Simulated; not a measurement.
# Timings for SiO2: PBE, r²SCAN and more

The system is a periodic cell of composition SiO2. A relaxation of the atoms at the r²SCAN level (24 atoms, 4×4×3 k mesh) took 12 min, on 4 threads of an Arm Neoverse N1.

Starting cell: 24 atoms, space group P2_12_12_1, edges of 7.090, 7.220 and 7.300 Å, angles of 90°, 15.57 Å³ per atom. Relaxations of the atoms, computed with an electronic-structure code. Settings: no spin polarisation.

| Method | Basis | k mesh | Gap (eV) | Wall time | Hardware | Notes |
| --- | --- | --- | --- | --- | --- | --- |
| LDA | PAW, 420 eV | 4×4×4 | 5.45 | 9.5 min | 4 threads, Intel Xeon at 2.5 GHz (Skylake/Cascade Lake) |  |
| PBE | PAW, 420 eV | 4×4×3 | 5.49 | 5.3 min | 4 threads, Arm Neoverse N1 | also populations and field gradients |
| r²SCAN | PAW, 500 eV | 4×4×3 | 6.25 | 12 min | 4 threads, Arm Neoverse N1 | also populations, fields on a grid and field gradients |

No ratio to PBE is drawn for r²SCAN, since the runs differ in settings.

The r²SCAN run was launched with `dft run input.yaml --threads 4 --pin off --max-ram 8192MiB --backend cpu --events-out ev --progress --plain --runs-dir out`.

Times are wall-clock times, each measured once on a shared host, where other jobs can slow it. The program was a development build of December 2026, and later builds may differ in speed. Gaps are read on the k mesh, which can miss the band edges. Results belong to these settings; their convergence is not shown here.
